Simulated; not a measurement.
# What PBE and PBE0 cost for BHOClF2

BHOClF2 has 6 atoms, and is taken here as neutral and with spin multiplicity 2. A geometry optimisation at the PBE0/def2-SVP level (79 basis functions) finished in 3.3 min, on 2 threads of an Arm Neoverse V2. Every run below took under five minutes.

Neighbour distances at the start: O–Cl 1.65 Å, B–F 1.30 Å, O–H 0.97 Å. No bond of normal length joins BF2 and HOCl, which come within 3.06 Å. Geometry optimisation, computed with an electronic-structure code. Settings: def2-SVP (79 functions); unrestricted. PBE0 took 3.3 min on 2 threads of an Arm Neoverse V2. Result: energy −759.79836 hartree, dipole 1.55 D.

Neighbour distances at the start: O–Cl 1.66 Å, B–F 1.31 Å, O–H 0.98 Å. No bond of normal length joins BF2 and HOCl, which come within 3.05 Å. Geometry optimisation, computed with an electronic-structure code. Settings: def2-SVP (79 functions); unrestricted. PBE-D4 took 94 s on 2 threads of an Arm Neoverse V1. Result: energy −759.81540 hartree, dipole 2.39 D.

The PBE0 run was launched with `dft run input.yaml --threads 2 --pin off --max-ram 3072MiB --backend cpu --events-out ev --progress --plain --runs-dir out`.

Times are wall-clock times, each measured once on a host shared with other jobs, which makes it rough. The times of the program are those of a development build of December 2026. Unless noted, its times include a search for a lower state from other starts. The results hold for the settings shown, and need not be converged.
